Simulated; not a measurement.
# The cost of calculations on CH3Br

CH3Br has 5 atoms, and is taken here as neutral and with spin multiplicity 1. A run at the CCSD(T)/def2-TZVPP level (121 basis functions) finished in 11 s, on 2 threads of an Arm Neoverse V1.

Neighbour distances: C–Br 1.69 Å, Br–H 1.62 Å. Single points, computed with an electronic-structure code. Settings: def2-TZVPP (121 functions). Each one ran with 2 threads of an Arm Neoverse V1.

| Method | Energy (hartree) | Correlation energy (hartree) | HOMO–LUMO gap (eV) | Wall time | Notes |
| --- | --- | --- | --- | --- | --- |
| PBE-D4 | −2613.19326 | – | – | 1.0 s |  |
| r²SCAN-D4 | −2613.57525 | – | – | 2.6 s |  |
| B3LYP-D4 | −2613.64158 | – | – | 1.4 s |  |
| PBE0-D4 | −2613.25501 | – | 3.50 | 1.4 s |  |
| ωB97M-V | −2613.40595 | – | – | 4.8 s |  |
| CCSD(T) | −2612.06969 | −0.59034 | – | 11 s | 10 frozen orbitals |

At the same numerical settings on the same kind of machine, r²SCAN-D4 took about 2.6 times as long as PBE-D4, ωB97M-V about 4.8 times and CCSD(T) about 11 times.

The CCSD(T) run was launched with `dft run in.yaml --threads 2 --pin off --events-out ev --progress --plain --max-ram 4352MiB`.

Each time is the wall time of a single run on a shared host, where other jobs can slow it. The times of the program are those of a development build of December 2026. Unless noted, its times include a search for a lower state from other starts. Results belong to these settings; their convergence is not shown here.
